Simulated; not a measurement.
# The cost of calculations on Cd2H2O3

Cd2H2O3 has 7 atoms, and is taken here with a charge of −1 and with spin multiplicity 2. A run at the PBE0-D4/def2-TZVPD level (218 basis functions) needed 8.5 s, on 4 threads of an Arm Neoverse V1, building on an earlier run. Every run below took under a minute.

Neighbour distances: Cd–Cd 3.35 Å, Cd–O 1.96 Å, O–H 0.97 Å. Single points, computed with an electronic-structure code. Settings: def2-TZVPD (218 functions); unrestricted; no search from other starts; core potential; started from an earlier run. Each run used 4 threads of an Arm Neoverse V1.

| Method | Energy (hartree) | Wall time |
| --- | --- | --- |
| PBE-D4 | −562.34347 | 4.7 s |
| r²SCAN-D4 | −562.56310 | 10 s |
| PBE0-D4 | −562.29409 | 8.5 s |

No ratio to PBE-D4 is drawn for r²SCAN-D4 or PBE0-D4, because of a start from an earlier run. The highest filled level lies above zero in at least one run, where the extra charge is then held only by the finite basis.

The PBE0-D4 run was launched with `dft run in.yaml --threads 4 --pin off --events-out ev --progress --plain --max-ram 3916MiB`.

Each time is the wall time of a single run on a shared host, where other jobs can slow it. The times of the program are those of a development build of December 2026. Results belong to these settings; their convergence is not shown here.
